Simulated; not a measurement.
# The cost of calculations on C9H11InO2

C9H11InO2 has 23 atoms, and is taken here with a charge of −1 and with spin multiplicity 2. A run at the PBE0-D4/def2-TZVP level (457 basis functions) finished in 3.6 min, on 4 threads of an Arm Neoverse V2. Every run below took under five minutes.

Neighbour distances include: In–O 2.20 Å, In–C 2.15 Å, C–O 1.28 Å, C–C 1.39 to 1.49 Å. Single points, run with an electronic-structure code. Settings: def2-TZVP (457 functions); unrestricted; no search from other starts; core potential. Each run used 4 threads of an Arm Neoverse V2.

| Method | Energy (hartree) | Wall time | Notes |
| --- | --- | --- | --- |
| PBE-D4 | −689.80518 | 81 s | started from an earlier run |
| BHLYP-D4 | −690.03695 | 87 s | started from an earlier run |
| PBE0-D4 | −689.82747 | 3.6 min |  |

No ratio to PBE-D4 is drawn for BHLYP-D4 or PBE0-D4, because of different settings or a start from an earlier run. The highest filled level lies above zero in at least one run, where the extra charge is then held only by the finite basis.

The PBE0-D4 run was launched with `dft run in.yaml --threads 4 --pin off --events-out ev --progress --plain --max-ram 6963MiB`.

Times are wall-clock times, each measured once on a host shared with other jobs, which makes it rough. The program was a development build of December 2026, and later builds may differ in speed. The results hold for the settings shown, and need not be converged.
